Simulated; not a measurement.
C2H10F2Si: results and run times by method

C2H10F2Si has 15 atoms, and is taken here as neutral and with spin multiplicity 1. A run at the CCSD(T)/def2-TZVPP level (306 basis functions) took 6.7 min, on 8 threads of an Arm Neoverse N1. Every run below took under ten minutes.

Neighbour distances: Si–C 1.86 to 1.87 Å, Si–H 1.49 to 1.51 Å, F–H 0.93 to 0.94 Å, C–H 1.09 Å. No bond of normal length joins C2H8Si, HF and HF, which come within 1.51 Å. The geometry need not be a minimum. Single points, computed with an electronic-structure code. Each one ran with 8 threads of an Arm Neoverse N1.

Method     Basis                       Energy (hartree)  Correlation energy (hartree)  HOMO–LUMO gap (eV)  Wall time  Notes
LDA        def2-TZVPP (306 functions)  −568.31966        –                             –                   1.4 s
PBE-D4     def2-TZVPP (306 functions)  −571.11101        –                             –                   2.3 s
B97M-V     def2-TZVPP (306 functions)  −571.42293        –                             –                   9.5 s
r²SCAN-D4  def2-TZVPP (306 functions)  −571.40777        –                             –                   4.1 s
HF         STO-3G (39 functions)       −562.24867        –                             –                   0.15 s
B3LYP-D4   def2-TZVPP (306 functions)  −571.62179        –                             –                   3.1 s
PBE0-D4    def2-TZVPP (306 functions)  −571.15946        –                             9.88                3.3 s
ωB97M-V    def2-TZVPP (306 functions)  −571.42827        –                             –                   9.0 s
PBE-QIDH   def2-TZVPP (306 functions)  −571.03918        –                             –                   6.5 s      9 frozen orbitals
MP2        def2-QZVPP (598 functions)  −570.67180        −1.12837                      –                   29 s       9 frozen orbitals
RPA@PBE    def2-TZVPP (306 functions)  −571.17233        −1.70872                      –                   7.0 s      9 frozen orbitals
CCSD(T)    def2-TZVPP (306 functions)  −570.65001        −1.12877                      –                   6.7 min    9 frozen orbitals

On like hardware and at like settings, PBE-QIDH/def2-TZVPP took about 2.9 times as long as PBE-D4/def2-TZVPP, RPA@PBE/def2-TZVPP about 3.1 times and CCSD(T)/def2-TZVPP about 180 times. No ratio to PBE-D4/def2-TZVPP is drawn for MP2/def2-QZVPP, since the runs differ in settings.

The CCSD(T)/def2-TZVPP run was launched with:
    dft run in.yaml --threads 8 --pin off --events-out ev --progress --plain --max-ram 19148MiB

Times are wall-clock times, each measured once on a host shared with other jobs, which makes it rough. The times of the program are those of a development build of December 2026. Unless noted, its times include a search for a lower state from other starts. Results belong to these settings; their convergence is not shown here.
